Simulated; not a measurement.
# Timings for TiSiH2: PBE, CCSDT(Q) and more

TiSiH2 has 4 atoms, and is taken here with a charge of +1 and with spin multiplicity 6, which need not be its ground state. A run at the CCSDT(Q)/def2-SVP level (59 basis functions) finished in 1.7 min, on 1 thread of an Arm Neoverse V2. Every run below took under five minutes.

Neighbour distances: Ti–Si 2.50 Å, Si–H 1.49 Å. Single points, run with an electronic-structure code. Settings: def2-SVP (59 functions). Hardware for each run: 1 thread of an Arm Neoverse V2.

| Method | Energy (hartree) | Correlation energy (hartree) | Wall time | Notes |
| --- | --- | --- | --- | --- |
| PBE | −1139.12119 | – | 25 s | unrestricted |
| r²SCAN | −1139.45494 | – | 56 s | unrestricted; also forces |
| HF | −1137.97307 | – | 7.5 s | unrestricted |
| B3LYP | −1139.53527 | – | 9.0 s | unrestricted |
| r²SCANh | −1139.44656 | – | 16 s | unrestricted |
| ωB97X-V | −1139.31953 | – | 72 s | unrestricted |
| B2PLYP | −1139.11271 | – | 24 s | 14 frozen orbitals; unrestricted |
| RPA@PBE | −1138.20755 | −0.27337 | 39 s | 14 frozen orbitals; unrestricted |
| MRCISD+Q(9,11) | −1138.10119 | – | 2.0 min | frozen core; restricted open-shell |
| CCSD | −1138.09891 | −0.12957 | 40 s | 14 frozen orbitals; restricted open-shell |
| CCSDT(Q) | −1138.10557 | −0.13250 | 1.7 min | 14 frozen orbitals; unrestricted |

No ratio to PBE is drawn for the higher levels, because of different settings or searches for a lower state.

The CCSDT(Q) run was launched with `dft run in.yaml --threads 1 --pin off --events-out ev --progress --plain --max-ram 2393MiB`.

Each time is the wall time of a single run on a host shared with other jobs, which makes it rough. The times of the program are those of a development build of December 2026. Unless noted, its times include a search for a lower state from other starts. Results belong to these settings; their convergence is not shown here.
